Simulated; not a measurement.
# C2H5BClGa: results and run times by method

C2H5BClGa has 10 atoms, and is taken here as neutral and with spin multiplicity 1. A run at the r²SCAN-D4/def2-SVP level (117 basis functions) took 2.8 s, on 2 threads of an Arm Neoverse V1.

Neighbour distances include: Ga–Cl 2.46 Å, B–Cl 1.82 Å, C–C 1.51 Å, B–C 1.46 Å. Single points, run with an electronic-structure code. Each one ran with 2 threads of an Arm Neoverse V1.
- r²SCAN-D4 (def2-SVP, 117 functions; no search from other starts): 2.8 s; energy −2488.58290 hartree
- HF (STO-3G, 47 functions): 1.4 s; energy −2457.51672 hartree

No ratio is drawn from the two times, since the runs differ in settings.

The r²SCAN-D4/def2-SVP run was launched with `dft run input.yaml --threads 2 --pin off --max-ram 4350MiB --events-out events.jsonl --progress --plain --runs-dir runs`.

Times are wall-clock times, each measured once on a shared host, where other jobs can slow it. The program was a development build of December 2026, and later builds may differ in speed. Unless noted, its times include a search for a lower state from other starts. Results belong to these settings; their convergence is not shown here.
